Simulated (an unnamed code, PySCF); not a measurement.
# What r²SCAN and MP2 cost for C2H7FOSi

C2H7FOSi (SMILES C[Si](C)(O)F) has 12 atoms, and is taken here as neutral and with spin multiplicity 1. A run at the MP2/def2-TZVPP level (264 basis functions) needed 6.6 s in the unnamed code, on 2 threads of an Intel Xeon 6975P-C (Granite Rapids).

Neighbour distances include: Si–F 1.64 Å, Si–O 1.66 Å, Si–C 1.85 to 1.86 Å, O–H 0.96 Å. Single points, run with the unnamed code. Each one ran with 2 threads of an Intel Xeon 6975P-C (Granite Rapids).
- MP2 (def2-TZVPP, 264 functions; 9 frozen orbitals): 6.6 s; energy −544.29461 hartree, correlation energy −0.96863 hartree
- CCSD(T) (def2-SVP, 109 functions; 9 frozen orbitals): 8.1 s; energy −543.72096 hartree, correlation energy −0.82169 hartree

No ratio is drawn from the two times, since the runs differ in settings.

Another geometry was used too. Neighbour distances include: Si–F 1.63 Å, Si–O 1.66 Å, Si–C 1.85 to 1.86 Å, O–H 0.96 Å. NMR calculation with field gradients, computed with PySCF 2.14.0 (with in-house routines). Settings: pcSseg-2 (285 functions); density fitting; PBE0. Result: mean C shielding 186.5 ppm, mean H shielding 30.85 ppm, HOMO–LUMO gap 8.87 eV.

Another geometry was used too. Neighbour distances include: Si–F 1.63 Å, Si–O 1.62 Å, Si–C 1.89 Å, O–H 0.95 Å. Single point, run with the unnamed code. Settings: def2-SVP (109 functions); no search from other starts. r²SCAN-D4 took 1.0 s on 2 threads of an Intel Xeon 6975P-C (Granite Rapids). Result: energy −544.67834 hartree, HOMO–LUMO gap 8.53 eV.

The MP2/def2-TZVPP run was launched with `dft run input.yaml --threads 2 --pin off --max-ram 5220MiB --events-out events.jsonl --progress --plain --runs-dir runs`.

Times are wall-clock times, each measured once on a host shared with other jobs, which makes it rough. The times of the unnamed code are those of a development build of December 2026. Unless noted, its times include a search for a lower state from other starts. Results belong to these settings; their convergence is not shown here.
